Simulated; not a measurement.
# What PBE and B3LYP cost for CH5Al2

CH5Al2 has 8 atoms, and is taken here as neutral and with spin multiplicity 2. A run at the B3LYP-D4/def2-TZVPP level (185 basis functions) needed 4.7 s, on 2 threads of an Arm Neoverse V2. Every run below took under a minute.

Neighbour distances: Al–Al 2.59 Å, Al–C 1.93 Å, Al–H 1.60 Å, C–H 1.09 Å. Single points, run with an electronic-structure code. Settings: def2-TZVPP (185 functions); unrestricted. Each run used 2 threads of an Arm Neoverse V2.

| Method | Energy (hartree) | Wall time |
| --- | --- | --- |
| PBE-D4 | −525.56642 | 3.5 s |
| r²SCAN-D4 | −525.82278 | 8.0 s |
| B3LYP-D4 | −525.96656 | 4.7 s |
| PBE0-D4 | −525.62438 | 4.6 s |
| ωB97M-V | −525.83080 | 15 s |

No ratio to PBE-D4 is drawn for the higher levels, because of searches for a lower state.

The B3LYP-D4 run was launched with `dft run in.yaml --threads 2 --pin off --events-out ev --progress --plain --max-ram 4352MiB`.

Each time is the wall time of a single run on a host shared with other jobs, which makes it rough. The times of the program are those of a development build of December 2026. Unless noted, its times include a search for a lower state from other starts. The results hold for the settings shown, and need not be converged.
